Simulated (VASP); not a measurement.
# Timings for HfP2O7: PBE and r²SCAN

The system is a periodic cell of composition HfP2O7. A run at the r²SCAN level (40 atoms, 3×3×3 k mesh) needed 5.9 min in VASP, on one NVIDIA H100 GPU and 1 MPI rank on an AMD EPYC 7R13 (Zen 3). Every run below took under ten minutes.

Cell: 40 atoms, space group Pa-3, edges of 8.388 Å, angles of 90°, 14.76 Å³ per atom. Single points with forces, stress and field gradients, computed with VASP 6.6.1. Settings: plane waves to 520 eV with PAW (Hf_pv, O, P); a 3×3×3 k mesh; no spin polarisation.

| Method | Gap (eV) | Pressure (GPa) | Largest force (eV/Å) | Wall time | Hardware |
| --- | --- | --- | --- | --- | --- |
| PBE | 5.47 | 5.4 | 0.530 | 7.4 min | 1 MPI rank, Intel Xeon Platinum 8488C (Sapphire Rapids) |
| r²SCAN | 6.09 | 0.3 | 0.014 | 5.9 min | 1 × NVIDIA H100 + 1 MPI rank, AMD EPYC 7R13 (Zen 3) |

No ratio is drawn from the two times, since the runs differ in hardware and settings. The gap is 0.62 eV wider with r²SCAN than with PBE. The time of r²SCAN includes a first step with PBE, which took 1.9 min.

Each step of the r²SCAN run was launched with `mpirun -np 1 vasp_std > vasp.out`.

Times are wall-clock times, each measured once on a host shared with other jobs, which makes it rough. Other jobs may have used the GPU too. Gaps are read on the k mesh, which can miss the band edges. Results belong to these settings; their convergence is not shown here.
